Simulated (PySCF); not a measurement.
# What PBE and PBE0 cost for C2H3I

C2H3I (SMILES [CH]=C.[I-]) has 6 atoms, and is taken here with a charge of −1 and with spin multiplicity 2. A run at the PBE0-D3(BJ)/ma-def2-TZVP level (142 basis functions) finished in 5.2 s in PySCF, on 1 thread of an Arm Neoverse V1.

Neighbour distances: C–C 1.32 Å, C–H 1.10 to 1.11 Å. No bond of normal length joins C2H3 and I, which come within 2.97 Å. Single points, computed with PySCF 2.14.0 (with in-house routines). Settings: ma-def2-TZVP (142 functions); unrestricted; density fitting; core potential. Hardware for each run: 1 thread of an Arm Neoverse V1.

| Method | Energy (hartree) | Wall time |
| --- | --- | --- |
| LDA | −374.58143 | 7.1 s |
| PBE-D3(BJ) | −375.61672 | 9.1 s |
| TPSS-D3(BJ) | −375.64573 | 21 s |
| PBE0-D3(BJ) | −375.64782 | 5.2 s |

With matching settings and hardware, PBE0-D3(BJ) took about 0.57 times as long as PBE-D3(BJ). A ratio under one can come from fewer iterations or a quieter host. No ratio to PBE-D3(BJ) is drawn for TPSS-D3(BJ), since the runs differ in settings. The highest filled level lies above zero in at least one run, where the extra charge is then held only by the finite basis.

Times are wall-clock times, each measured once on a host shared with other jobs, which makes it rough. The results hold for the settings shown, and need not be converged.
